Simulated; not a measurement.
# What r²SCAN and CCSD(T) cost for C7H6N2

C7H6N2 (SMILES C#Cc1cnc(C=C)[nH]1) has 15 atoms, and is taken here as neutral and with spin multiplicity 1. A run at the CCSD(T)/def2-SVP level (156 basis functions) took 2.6 min, on 2 threads of an Intel Xeon at 2.5 GHz (Skylake/Cascade Lake). Every run below took under five minutes.

Neighbour distances: C–N 1.34 to 1.39 Å, C–C 1.23 to 1.45 Å, N–H 1.02 Å, C–H 1.08 to 1.10 Å. Single points, run with an electronic-structure code. Hardware for each run: 2 threads of an Intel Xeon at 2.5 GHz (Skylake/Cascade Lake).

| Method | Basis | Energy (hartree) | Correlation energy (hartree) | Wall time | Notes |
| --- | --- | --- | --- | --- | --- |
| MP2 | def2-TZVPP (363 functions) | −379.00227 | −1.49157 | 67 s | 9 frozen orbitals |
| CCSD(T) | def2-SVP (156 functions) | −378.42009 | −1.32746 | 2.6 min | 9 frozen orbitals |

No ratio is drawn from the two times, since the runs differ in settings.

Another geometry was used too. Neighbour distances: C–N 1.32 to 1.37 Å, C–C 1.20 to 1.44 Å, N–H 1.01 Å, C–H 1.05 to 1.08 Å. Single point, computed with an electronic-structure code. Settings: def2-SVP (156 functions); no search from other starts. r²SCAN-D4 took 6.9 s on 2 threads of an Intel Xeon at 2.5 GHz (Skylake/Cascade Lake). Result: energy −379.27625 hartree, HOMO–LUMO gap 3.45 eV.

The CCSD(T)/def2-SVP run was launched with `dft run input.yaml --threads 2 --pin off --max-ram 5220MiB --events-out events.jsonl --progress --plain --runs-dir runs`.

Times are wall-clock times, each measured once on a host shared with other jobs, which makes it rough. The program was a development build of December 2026, and later builds may differ in speed. Unless noted, its times include a search for a lower state from other starts. The results hold for the settings shown, and need not be converged.
